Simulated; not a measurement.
# CH6FInSi at 8 levels of theory: results, times and hardware

CH6FInSi (SMILES F[CH2][InH][SiH3]) has 10 atoms, and is taken here as neutral and with spin multiplicity 1. A run at the CCSD(T)/def2-TZVPP level (238 basis functions) finished in 2.4 min, on 4 threads of an Arm Neoverse V2. Every run below took under five minutes.

Neighbour distances include: In–Si 2.58 Å, In–C 2.18 Å, C–F 1.39 Å, In–H 1.73 Å. Single points, computed with an electronic-structure code. Settings: core potential. Each one ran with 4 threads of an Arm Neoverse V2.

| Method | Basis | Energy (hartree) | Correlation energy (hartree) | HOMO–LUMO gap (eV) | Dipole (D) | Wall time | Notes |
| --- | --- | --- | --- | --- | --- | --- | --- |
| PBE-D4 | def2-TZVPP (238 functions) | −620.91160 | – | 3.16 | 1.22 | 2.0 s | also forces |
| r²SCAN-D4 | def2-TZVPP (238 functions) | −621.18756 | – | 3.60 | 1.33 | 3.9 s | also forces |
| PBE0-D4 | def2-TZVPP (238 functions) | −620.94668 | – | 5.04 | – | 2.5 s |  |
| ωB97M-V | def2-TZVPP (238 functions) | −621.07635 | – | 8.62 | 1.42 | 9.5 s | also forces |
| ωB97X-V | def2-TZVPP (238 functions) | −621.10017 | – | 9.03 | – | 6.5 s |  |
| B2PLYP | def2-TZVPP (238 functions) | −620.77828 | – | – | – | 4.6 s | 11 frozen orbitals |
| MP2 | def2-QZVPP (446 functions) | −620.05942 | −1.07532 | – | – | 16 s | 11 frozen orbitals |
| CCSD(T) | def2-TZVPP (238 functions) | −619.87476 | −0.90720 | – | – | 2.4 min | 11 frozen orbitals |

On like hardware and at like settings, r²SCAN-D4/def2-TZVPP took about 1.9 times as long as PBE-D4/def2-TZVPP, and ωB97M-V/def2-TZVPP about 4.7 times. No ratio to PBE-D4/def2-TZVPP is drawn for the other higher levels, since the runs differ in settings.

The CCSD(T)/def2-TZVPP run was launched with `dft run in.yaml --threads 4 --pin off --events-out ev --progress --plain --max-ram 10444MiB`.

Times are wall-clock times, each measured once on a shared host, where other jobs can slow it. The program was a development build of December 2026, and later builds may differ in speed. Unless noted, its times include a search for a lower state from other starts. The results hold for the settings shown, and need not be converged.
